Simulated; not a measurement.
# The cost of calculations on Pt3O5

Pt3O5 has 8 atoms, and is taken here as neutral and with spin multiplicity 1. A run at the MP2/def2-TZVP level (275 basis functions) finished in 72 s, on 4 threads of an Arm Neoverse V2, building on an earlier run. Every run below took under five minutes.

Neighbour distances: Pt–Pt 2.64 to 2.66 Å, Pt–O 1.73 to 2.13 Å, O–O 1.32 Å. Single points, run with an electronic-structure code. Settings: def2-TZVP (275 functions); no search from other starts; core potential; started from an earlier run. Hardware for each run: 4 threads of an Arm Neoverse V2.

| Method | Energy (hartree) | Correlation energy (hartree) | HOMO–LUMO gap (eV) | Dipole (D) | Wall time | Notes |
| --- | --- | --- | --- | --- | --- | --- |
| LDA | −731.14640 | – | 0.50 | – | 2.5 s |  |
| PBE-D4 | −734.02789 | – | 0.51 | 1.22 | 5.5 s | also forces |
| B97M-V | −734.01117 | – | 0.61 | – | 19 s |  |
| r²SCAN-D4 | −734.19548 | – | 0.58 | – | 10 s |  |
| HSE06-D4 | −733.69455 | – | 1.11 | – | 9.5 s |  |
| PBE0-D4 | −733.70706 | – | 1.82 | – | 9.5 s |  |
| MP2 | −732.10052 | −2.86981 | – | – | 72 s | 5 frozen orbitals |

No ratio to PBE-D4 is drawn for the higher levels, since the runs differ in settings.

The MP2 run was launched with `dft run in.yaml --threads 4 --pin off --events-out ev --progress --plain --max-ram 4787MiB`.

Times are wall-clock times, each measured once on a shared host, where other jobs can slow it. The times of the program are those of a development build of December 2026. The results hold for the settings shown, and need not be converged.
